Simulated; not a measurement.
# Ga2BiP at 2 levels of theory: results, times and hardware

The system is a crystal of composition Ga2BiP. A run at the r²SCAN level (8 atoms, 6×4×4 k mesh) finished in 43 s, on 2 threads of an Arm Neoverse V2. Every run below took under a minute.

Cell: 8 atoms, space group Pmn2_1, edges of 4.146, 8.376 and 5.870 Å, angles of 90°, 25.48 Å³ per atom. Single points with forces, stress and bands on a path, computed with an electronic-structure code. Settings: a 6×4×4 k mesh; no spin polarisation. Each one ran with 2 threads of an Arm Neoverse V2.

| Method | Basis | Gap (eV) | Pressure (GPa) | Largest force (eV/Å) | Wall time |
| --- | --- | --- | --- | --- | --- |
| PBE | PAW, 420 eV | none | 2.1 | 0.079 | 26 s |
| r²SCAN | PAW, 500 eV | none | 0.0 | 0.003 | 43 s |

No ratio is drawn from the two times, since the runs differ in settings.

The r²SCAN run was launched with `dft run input.yaml --threads 2 --pin off --max-ram 3686MiB --backend cpu --events-out ev --progress --plain --runs-dir out`.

Each time is the wall time of a single run on a host shared with other jobs, which makes it rough. The times of the program are those of a development build of December 2026. Results belong to these settings; their convergence is not shown here.
